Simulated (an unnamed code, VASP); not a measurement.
How long does r²SCAN take for Cs2CaH4?

The system is a crystal of composition Cs2CaH4. A relaxation of cell and atoms at the r²SCAN+rVV10 level (7 atoms, 6×6×6 k mesh) needed 2.5 min in the unnamed code, on 2 threads of an AMD EPYC 7R13 (Zen 3).

Starting cell: 7 atoms, space group I-4, edges of 8.230 Å, angles of 136°, 136° and 63.9°, 37.85 Å³ per atom. Relaxation of cell and atoms, run with the unnamed code. Settings: plane waves to 500 eV with PAW; a 6×6×6 k mesh; no spin polarisation. r²SCAN+rVV10 took 2.5 min on 2 threads of an AMD EPYC 7R13 (Zen 3). Result: relaxed volume 38.56 Å³/atom, gap 3.24 eV.

The cell is the same as at the start above. Single point with forces and stress, computed with VASP 6.6.1. Settings: plane waves to 500 eV with PAW (Ca_sv, Cs_sv, H); a 6×6×6 k mesh; no spin polarisation; PBEsol. Result: gap 2.90 eV, pressure 0.0 GPa, largest force 0.007 eV/Å.

The r²SCAN+rVV10 run was launched with:
    dft run input.yaml --threads 2 --pin off --max-ram 29491MiB --backend cpu --events-out ev --progress --plain --runs-dir out

Times are wall-clock times, each measured once on a host shared with other jobs, which makes it rough. The unnamed code was a development build of December 2026, and later builds may differ in speed. Gaps are read on the k mesh, which can miss the band edges. Results belong to these settings; their convergence is not shown here.
